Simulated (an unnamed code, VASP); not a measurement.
# The cost of calculations on CuS

The system is a crystal of composition CuS. A run at the HSE06 level (4 atoms, 3×3×2 k mesh) needed 22 min in VASP, with 1 MPI rank on an Intel Xeon.

Starting cell: 4 atoms, space group P6_3mc, edges of 3.916, 3.916 and 6.425 Å, angles of 90°, 90° and 120°, 21.33 Å³ per atom. Relaxation of cell and atoms, computed with the unnamed code. Settings: plane waves to 500 eV with PAW; a 6×6×4 k mesh; no spin polarisation; r²SCAN. Result: relaxed volume 17.28 Å³/atom, no gap.

Another cell: 4 atoms, space group P6_3mc, edges of 3.732, 3.732 and 6.092 Å, angles of 90°, 90° and 60°, 18.38 Å³ per atom. Single point with forces, stress, populations and fields on a grid, run with VASP 6.6.1. Settings: plane waves to 520 eV with PAW (Cu, S); a 3×3×2 k mesh; spin-polarised. HSE06 took 22 min with 1 MPI rank on an Intel Xeon. Result: no gap, pressure −3.5 GPa, largest force 0.346 eV/Å.

The time of HSE06 includes a first step with PBE, which took 36 s.

Each step of the HSE06 run was launched with `mpirun -np 1 vasp_std > vasp.out`.

Each time is the wall time of a single run on a shared host, where other jobs can slow it. The unnamed code was a development build of December 2026. The 3×3×2 mesh is coarse, and a denser one would cost more. The results hold for the settings shown, and need not be converged.
